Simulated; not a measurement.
# What PBE and r²SCAN cost for VRh2Cu

The system is a crystal of composition VRh2Cu. A relaxation of cell and atoms at the r²SCAN level (4 atoms, 14×14×14 k mesh) needed 2.2 min, on 1 thread of an Arm Neoverse V2. Every run below took under five minutes.

Starting cell: 4 atoms, space group Fm-3m, edges of 4.223 Å, angles of 60°, 13.31 Å³ per atom. Relaxations of cell and atoms, run with an electronic-structure code. Settings: a 14×14×14 k mesh; no spin polarisation.
- PBE (plane waves to 420 eV with PAW): 38 s on 1 thread of an Arm Neoverse V1; relaxed volume 13.30 Å³/atom, no gap
- r²SCAN (plane waves to 500 eV with PAW): 2.2 min on 1 thread of an Arm Neoverse V2; relaxed volume 12.96 Å³/atom, no gap

No ratio is drawn from the two times, since the runs differ in hardware and settings.

The r²SCAN run was launched with `dft run input.yaml --threads 1 --pin off --max-ram 2560MiB --backend cpu --events-out ev --progress --plain --runs-dir out`.

Each time is the wall time of a single run on a shared host, where other jobs can slow it. The times of the program are those of a development build of December 2026. Results belong to these settings; their convergence is not shown here.
